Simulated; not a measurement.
# How long does CCSD(T) take for InN3H6?

InN3H6 (SMILES N[NH][InH][NH2]) has 10 atoms, and is taken here as neutral and with spin multiplicity 1. A run at the CCSD(T)/def2-SVP level (98 basis functions) took 5.7 s, on 2 threads of an Intel Xeon 6975P-C (Granite Rapids). Every run below took under ten seconds.

Neighbour distances: In–N 2.03 Å, N–N 1.40 Å, In–H 1.71 Å, N–H 1.01 to 1.02 Å. Single points, computed with an electronic-structure code. Settings: core potential. Each one ran with 2 threads of an Intel Xeon 6975P-C (Granite Rapids).

| Method | Basis | Energy (hartree) | Correlation energy (hartree) | Wall time | Notes |
| --- | --- | --- | --- | --- | --- |
| MP2 | def2-TZVPP (227 functions) | −357.01336 | −0.94270 | 3.3 s | 7 frozen orbitals |
| CCSD(T) | def2-SVP (98 functions) | −356.52406 | −0.66876 | 5.7 s | 7 frozen orbitals |

No cost ratio is given, since the runs differ in settings.

Another geometry was used too. Neighbour distances: In–N 2.05 to 2.13 Å, N–N 1.46 Å, In–H 1.73 Å, N–H 1.01 to 1.02 Å. Single point, computed with an electronic-structure code. Settings: def2-SVP (98 functions); no search from other starts; core potential. r²SCAN-D4 took 0.98 s on 2 threads of an Intel Xeon 6975P-C (Granite Rapids). Result: energy −357.77493 hartree, HOMO–LUMO gap 2.36 eV.

The CCSD(T)/def2-SVP run was launched with `dft run input.yaml --threads 2 --pin off --max-ram 5220MiB --events-out events.jsonl --progress --plain --runs-dir runs`.

Each time is the wall time of a single run on a host shared with other jobs, which makes it rough. The program was a development build of December 2026, and later builds may differ in speed. Unless noted, its times include a search for a lower state from other starts. Results belong to these settings; their convergence is not shown here.
